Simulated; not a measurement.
# What PBE and CCSD(T) cost for GaAlNH3O

GaAlNH3O has 7 atoms, and is taken here with a charge of +1 and with spin multiplicity 2. A run at the CCSD(T)/def2-TZVPP level (194 basis functions) took 4.7 s, on one NVIDIA H100 GPU and 2 threads of an AMD EPYC 7R13 (Zen 3).

Neighbour distances include: Ga–Al 2.34 Å, Ga–O 1.88 Å, Al–O 1.71 Å, Al–N 1.76 Å. Single points, computed with an electronic-structure code. Settings: unrestricted.

| Method | Basis | Energy (hartree) | Correlation energy (hartree) | Wall time | Hardware | Notes |
| --- | --- | --- | --- | --- | --- | --- |
| PBE-D4 | def2-TZVPP (194 functions) | −2298.34679 | – | 7.0 s | 2 threads, AMD EPYC 7R13 (Zen 3) |  |
| r²SCAN-D4 | def2-TZVPP (194 functions) | −2298.81266 | – | 10 s | 2 threads, AMD EPYC 7R13 (Zen 3) |  |
| B3LYP-D4 | def2-TZVPP (194 functions) | −2298.99010 | – | 6.5 s | 2 threads, AMD EPYC 7R13 (Zen 3) |  |
| PBE0-D4 | def2-TZVPP (194 functions) | −2298.40088 | – | 7.0 s | 2 threads, AMD EPYC 7R13 (Zen 3) |  |
| ωB97M-V | def2-TZVPP (194 functions) | −2298.74606 | – | 16 s | 2 threads, AMD EPYC 7R13 (Zen 3) |  |
| B2PLYP | def2-TZVPP (194 functions) | −2298.34237 | – | 14 s | 2 threads, AMD EPYC 7R13 (Zen 3) | 16 frozen orbitals |
| MP2 | def2-QZVPP (363 functions) | −2297.14371 | −0.99499 | 10 s | 1 × NVIDIA H100 + 2 threads, AMD EPYC 7R13 (Zen 3) | 16 frozen orbitals |
| CCSD(T) | def2-TZVPP (194 functions) | −2296.85057 | −0.75547 | 4.7 s | 1 × NVIDIA H100 + 2 threads, AMD EPYC 7R13 (Zen 3) | 16 frozen orbitals |

No ratio to PBE-D4/def2-TZVPP is drawn for the higher levels, because of different hardware or settings or searches for a lower state.

The CCSD(T)/def2-TZVPP run was launched with `dft run in.yaml --threads 2 --pin off --events-out ev --progress --plain --max-ram 22528MiB --backend cuda --devices 0, --max-vram 18GiB`.

Each time is the wall time of a single run on a shared host, where other jobs can slow it. Other jobs may have used the GPU too. The program was a development build of December 2026, and later builds may differ in speed. Unless noted, its times include a search for a lower state from other starts. The results hold for the settings shown, and need not be converged.
